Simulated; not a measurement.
# The cost of calculations on Al13B3N16

The system is a periodic cell of composition Al13B3N16. A run at the r²SCAN level (96 atoms, 1×1×1 shifted k mesh) took 5.7 s, on one NVIDIA H100 GPU and 4 threads of an AMD EPYC 7R13 (Zen 3).

Cell: 96 atoms, space group P1, edges of 9.341, 10.570 and 9.541 Å, angles of 90°, 9.81 Å³ per atom. Single point with forces, populations and analysis of states, computed with an electronic-structure code. Settings: plane waves to 500 eV with PAW; a 1×1×1 shifted k mesh; no spin polarisation; symmetry off. r²SCAN took 5.7 s on one NVIDIA H100 GPU and 4 threads of an AMD EPYC 7R13 (Zen 3). Result: gap 4.06 eV, largest force 0.182 eV/Å.

Starting cell: 96 atoms, space group P1, edges of 9.015, 10.410 and 9.671 Å, angles of 90°, 9.45 Å³ per atom. Relaxation of the atoms and part of the cell, run with an electronic-structure code. Further output: populations. Settings: plane waves to 420 eV with PAW; a 1×1×1 shifted k mesh; no spin polarisation; symmetry off. PBEsol took 38 s on one NVIDIA H100 GPU and 4 threads of an AMD EPYC 7R13 (Zen 3). Result: relaxed volume 9.81 Å³/atom, gap 3.45 eV.

The r²SCAN run was launched with `dft run in.yaml --threads 4 --pin off --max-ram 38950MiB --runs-dir r --events-out ev --progress --plain --backend cuda --devices 0, --max-vram 37GiB`.

Times are wall-clock times, each measured once on a host shared with other jobs, which makes it rough. Other jobs may have used the GPU too. The program was a development build of December 2026, and later builds may differ in speed. Gaps are read on the k mesh, which can miss the band edges. Results belong to these settings; their convergence is not shown here.
